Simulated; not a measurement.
# MgAlH3O: results and run times by method

MgAlH3O has 6 atoms, and is taken here as neutral and with spin multiplicity 1. A run at the CCSD(T)/def2-TZVPP level (147 basis functions) took 17 s, on 2 threads of an Arm Neoverse V2.

Neighbour distances: Al–O 1.72 Å, Mg–O 2.48 Å, Al–H 1.57 to 1.58 Å, O–H 0.96 Å. Single points, computed with an electronic-structure code. Settings: def2-TZVPP (147 functions). Hardware for each run: 2 threads of an Arm Neoverse V2.

| Method | Energy (hartree) | Correlation energy (hartree) | HOMO–LUMO gap (eV) | Wall time | Notes |
| --- | --- | --- | --- | --- | --- |
| PBE-D4 | −519.26395 | – | – | 1.3 s |  |
| r²SCAN-D4 | −519.50879 | – | – | 2.6 s |  |
| B3LYP-D4 | −519.66807 | – | – | 1.6 s |  |
| PBE0-D4 | −519.30472 | – | 3.06 | 1.6 s |  |
| ωB97M-V | −519.55287 | – | – | 6.0 s |  |
| CCSD(T) | −518.78430 | −0.56683 | – | 17 s | 7 frozen orbitals |

On like hardware and at like settings, r²SCAN-D4 took about 2.0 times as long as PBE-D4, ωB97M-V about 4.6 times and CCSD(T) about 13 times.

The CCSD(T) run was launched with `dft run in.yaml --threads 2 --pin off --events-out ev --progress --plain --max-ram 4352MiB`.

Times are wall-clock times, each measured once on a shared host, where other jobs can slow it. The program was a development build of December 2026, and later builds may differ in speed. Unless noted, its times include a search for a lower state from other starts. The results hold for the settings shown, and need not be converged.
